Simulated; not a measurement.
# The cost of calculations on Ta7HO20

The system is a supercell of composition Ta7HO20 with a charge of −1 per cell. A run at the HSE06 level (28 atoms, 1×1×1 shifted k mesh) took 2.1 min, on 8 threads of an Arm Neoverse V1, building on an earlier run. Every run below took under five minutes.

Cell: 28 atoms, edges of 12.505, 6.727 and 13.272 Å, angles of 68.6°, 30.1° and 81.3°, 17.42 Å³ per atom. Single points with forces, computed with an electronic-structure code. Settings: a 1×1×1 shifted k mesh; spin-polarised; total moment held. Each one ran with 8 threads of an Arm Neoverse V1.
- PBEsol (plane waves to 550 eV with PAW (an earlier set)): 13 s; gap 0.25 eV, largest force 0.024 eV/Å, net moment 1.00 μB
- r²SCAN (plane waves to 500 eV with PAW (an earlier set)): 21 s; gap 0.51 eV, largest force 0.748 eV/Å, net moment 1.00 μB
- HSE06 (plane waves to 420 eV with PAW (an earlier set); started from an earlier run; also populations, field gradients and analysis of states): 2.1 min; gap 1.13 eV, largest force 1.949 eV/Å, net moment 1.00 μB

No ratio to PBEsol is drawn for r²SCAN or HSE06, since the runs differ in settings. At one k point in this cell, the results of HSE06 may be off.

The HSE06 run was launched with `dft run input.yaml --threads 8 --pin off --max-ram 19783MiB --backend cpu --events-out ev --progress --plain --runs-dir out`.

Times are wall-clock times, each measured once on a host shared with other jobs, which makes it rough. The times of the program are those of a development build of December 2026. With spin, its times can include a search for a lower state. Gaps lie between the cell's highest filled and lowest empty level on the k mesh. The 1×1×1 mesh is coarse, and a denser one would cost more. The results hold for the settings shown, and need not be converged.
